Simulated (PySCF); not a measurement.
# The cost of calculations on N2H5

N2H5 (SMILES NN.[H]) has 7 atoms, and is taken here as neutral and with spin multiplicity 2. A run at the CCSD(T)/ma-def2-TZVP level (100 basis functions) needed 70 s in PySCF, on 1 thread of an AMD EPYC 9R45 (Zen 5). Every run below took under five minutes.

Neighbour distances: N–N 1.44 Å, N–H 1.02 Å. No bond of normal length joins N2H4 and H, which come within 2.12 Å. Single points, run with PySCF 2.14.0 (with in-house routines). Settings: ma-def2-TZVP (100 functions); unrestricted. Each run used 1 thread of an AMD EPYC 9R45 (Zen 5).
- HF (density fitting): 0.35 s; energy −111.71303 hartree, dipole 0.51 D
- ωB97X-D3(BJ) (density fitting): 1.9 s; energy −112.45275 hartree, dipole 0.90 D
- MP2 (2 frozen orbitals): 1.6 s; energy −112.14508 hartree, correlation energy −0.43201 hartree
- CCSD(T) (2 frozen orbitals): 70 s; energy −112.18180 hartree, correlation energy −0.46873 hartree

No ratio to HF is drawn for ωB97X-D3(BJ), MP2 or CCSD(T), because of different settings or a very short run. MP2 gives 92 % of the correlation energy of CCSD(T).

Times are wall-clock times, each measured once on a shared host, where other jobs can slow it. The results hold for the settings shown, and need not be converged.
